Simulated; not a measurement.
# What r²SCAN and CCSD(T) cost for C4H5BOS

C4H5BOS (SMILES OC1=CC=CB1S) has 12 atoms, and is taken here as neutral and with spin multiplicity 1. A run at the CCSD(T)/def2-SVP level (127 basis functions) finished in 53 s, on 2 threads of an Intel Xeon at 2.5 GHz (Skylake/Cascade Lake).

Neighbour distances include: B–S 1.79 Å, C–O 1.35 Å, C–C 1.36 to 1.49 Å, B–C 1.55 to 1.61 Å. Single points, computed with an electronic-structure code. Hardware for each run: 2 threads of an Intel Xeon at 2.5 GHz (Skylake/Cascade Lake).

| Method | Basis | Energy (hartree) | Correlation energy (hartree) | Wall time | Notes |
| --- | --- | --- | --- | --- | --- |
| MP2 | def2-TZVPP (298 functions) | −652.67952 | −1.13152 | 43 s | 11 frozen orbitals |
| CCSD(T) | def2-SVP (127 functions) | −652.12678 | −1.00239 | 53 s | 11 frozen orbitals |

No cost ratio is given, since the runs differ in settings.

Another geometry was used too. Neighbour distances include: B–S 1.76 Å, C–O 1.37 Å, C–C 1.34 to 1.47 Å, B–C 1.55 to 1.59 Å. Single point, computed with an electronic-structure code. Settings: def2-SVP (127 functions); no search from other starts. r²SCAN-D4 took 8.2 s on 2 threads of an Intel Xeon at 2.5 GHz (Skylake/Cascade Lake). Result: energy −653.19854 hartree, HOMO–LUMO gap 1.71 eV.

The CCSD(T)/def2-SVP run was launched with `dft run input.yaml --threads 2 --pin off --max-ram 5220MiB --events-out events.jsonl --progress --plain --runs-dir runs`.

Times are wall-clock times, each measured once on a shared host, where other jobs can slow it. The times of the program are those of a development build of December 2026. Unless noted, its times include a search for a lower state from other starts. The results hold for the settings shown, and need not be converged.
